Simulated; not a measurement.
# How long does PBE0 take for In9P9H26?

In9P9H26 has 44 atoms, and is taken here with a charge of −1 and with spin multiplicity 2. A run at the PBE0-D4/def2-SVP level (526 basis functions) took 14 s, on one NVIDIA H100 GPU and 2 threads of an AMD EPYC 7R13 (Zen 3). Every run below took under a minute.

Neighbour distances: In–P 2.53 to 2.69 Å, In–H 1.73 to 1.75 Å, P–H 1.43 to 1.44 Å. Single points, run with an electronic-structure code. Settings: def2-SVP (526 functions); unrestricted; no search from other starts; density fitting; core potential. Each run used one NVIDIA H100 GPU and 2 threads of an AMD EPYC 7R13 (Zen 3).
- PBE-D4 (started from an earlier run): 11 s; energy −4796.94192 hartree
- PBE0-D4: 14 s; energy −4797.24819 hartree

No ratio is drawn from the two times, since the runs differ in settings. The highest filled level lies above zero in at least one run, where the extra charge is then held only by the finite basis.

The PBE0-D4 run was launched with `dft run in.yaml --threads 2 --pin off --events-out ev --progress --plain --max-ram 32768MiB --backend cuda --devices 0, --max-vram 18GiB`.

Each time is the wall time of a single run on a host shared with other jobs, which makes it rough. Other jobs may have used the GPU too. The program was a development build of December 2026, and later builds may differ in speed. Results belong to these settings; their convergence is not shown here.
